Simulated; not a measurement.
Cu5Al at 3 levels of theory: results, times and hardware

Cu5Al has 6 atoms, and is taken here as neutral and with spin multiplicity 3, which need not be its ground state. A run at the PBE0-D4/def2-SVP level (173 basis functions) took 62 s, on 4 threads of an Arm Neoverse V2. Every run below took under five minutes.

Neighbour distances: Cu–Cu 2.38 to 2.46 Å, Cu–Al 2.49 Å. Single points, run with an electronic-structure code. Settings: def2-SVP (173 functions); unrestricted; no search from other starts. Each run used 4 threads of an Arm Neoverse V2.

Method   Energy (hartree)  Wall time  Notes
LDA      −8429.05184       11 s       started from an earlier run
PBE-D4   −8442.53522       23 s       started from an earlier run
PBE0-D4  −8442.53116       62 s

No ratio to PBE-D4 is drawn for PBE0-D4, since the runs differ in settings.

The PBE0-D4 run was launched with:
    dft run in.yaml --threads 4 --pin off --events-out ev --progress --plain --max-ram 4787MiB

Each time is the wall time of a single run on a shared host, where other jobs can slow it. The program was a development build of December 2026, and later builds may differ in speed. The results hold for the settings shown, and need not be converged.
